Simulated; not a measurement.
# How long does CCSD(T) take for Si2SbPH6?

Si2SbPH6 (SMILES [SiH3][Sb]1[SiH2][PH]1) has 10 atoms, and is taken here as neutral and with spin multiplicity 1. A run at the CCSD(T)/def2-SVP level (110 basis functions) finished in 6.6 s, on 2 threads of an Intel Xeon 6975P-C (Granite Rapids).

Neighbour distances include: Sb–P 2.62 Å, Si–Sb 2.54 to 2.58 Å, Si–P 2.25 Å, P–H 1.43 Å. Single points, run with an electronic-structure code. Settings: core potential. Each run used 2 threads of an Intel Xeon 6975P-C (Granite Rapids).
- PBE0 (def2-TZVPD, 239 functions; also forces): 7.2 s; energy −1163.88118 hartree, HOMO–LUMO gap 5.25 eV, dipole 0.95 D
- MP2 (def2-TZVPP, 260 functions; 19 frozen orbitals): 6.9 s; energy −1162.15735 hartree, correlation energy −0.75882 hartree
- CCSD(T) (def2-SVP, 110 functions; 19 frozen orbitals): 6.6 s; energy −1161.58540 hartree, correlation energy −0.51900 hartree

No ratio to PBE0/def2-TZVPD is drawn for MP2/def2-TZVPP or CCSD(T)/def2-SVP, since the runs differ in settings.

Another geometry was used too. Neighbour distances include: Sb–P 2.56 Å, Si–Sb 2.54 to 2.58 Å, Si–P 2.22 Å, P–H 1.38 Å. Single point, run with an electronic-structure code. Settings: def2-SVP (110 functions); no search from other starts; core potential. r²SCAN-D4 took 1.1 s on 2 threads of an Intel Xeon 6975P-C (Granite Rapids). Result: energy −1163.92980 hartree, HOMO–LUMO gap 3.98 eV.

The CCSD(T)/def2-SVP run was launched with `dft run input.yaml --threads 2 --pin off --max-ram 4350MiB --events-out events.jsonl --progress --plain --runs-dir runs`.

Each time is the wall time of a single run on a host shared with other jobs, which makes it rough. The times of the program are those of a development build of December 2026. Unless noted, its times include a search for a lower state from other starts. The results hold for the settings shown, and need not be converged.
